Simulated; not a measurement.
What LDA and CCSD(T) cost for CH7AlB2

CH7AlB2 has 11 atoms, and is taken here as neutral and with spin multiplicity 1. A run at the CCSD(T)/def2-TZVPP level (233 basis functions) took 7.7 min, on 2 threads of an Arm Neoverse V1. Every run below took under ten minutes.

Neighbour distances include: Al–C 2.04 Å, Al–B 2.27 Å, B–C 1.50 to 1.52 Å, Al–H 1.58 Å. Single points, run with an electronic-structure code. Each one ran with 2 threads of an Arm Neoverse V1.

Method     Basis                       Energy (hartree)  Correlation energy (hartree)  HOMO–LUMO gap (eV)  Dipole (D)  Wall time  Notes
LDA        def2-TZVPP (233 functions)  −332.39646        –                             3.90                –           1.8 s
BLYP-D4    def2-TZVPP (233 functions)  −334.40335        –                             4.23                –           3.2 s
B97M-V     def2-TZVPP (233 functions)  −334.42172        –                             4.71                –           12 s
r²SCAN-D4  def2-TZVPP (233 functions)  −334.35837        –                             4.71                0.77        7.0 s      also forces
BHLYP-D4   def2-TZVPP (233 functions)  −334.40712        –                             8.29                –           4.0 s
HSE06-D4   def2-TZVPP (233 functions)  −334.19597        –                             5.47                –           4.3 s
PBE0-D4    def2-TZVPP (233 functions)  −334.20956        –                             6.25                –           3.9 s
PBE-QIDH   def2-TZVPP (233 functions)  −334.10124        –                             –                   –           8.0 s      8 frozen orbitals
MP2        def2-QZVPP (451 functions)  −333.74554        −0.50080                      –                   –           29 s       8 frozen orbitals
RPA@PBE    def2-TZVPP (233 functions)  −334.07126        −0.88358                      –                   –           6.5 s      8 frozen orbitals
CCSD(T)    def2-TZVPP (233 functions)  −333.77561        −0.54275                      –                   –           7.7 min    8 frozen orbitals

At the same numerical settings on the same kind of machine, PBE-QIDH/def2-TZVPP took about 4.5 times as long as LDA/def2-TZVPP, RPA@PBE/def2-TZVPP about 3.6 times and CCSD(T)/def2-TZVPP about 260 times. No ratio to LDA/def2-TZVPP is drawn for r²SCAN-D4/def2-TZVPP or MP2/def2-QZVPP, since the runs differ in settings.

The CCSD(T)/def2-TZVPP run was launched with:
    dft run in.yaml --threads 2 --pin off --events-out ev --progress --plain --max-ram 4352MiB

Each time is the wall time of a single run on a shared host, where other jobs can slow it. The program was a development build of December 2026, and later builds may differ in speed. Unless noted, its times include a search for a lower state from other starts. The results hold for the settings shown, and need not be converged.
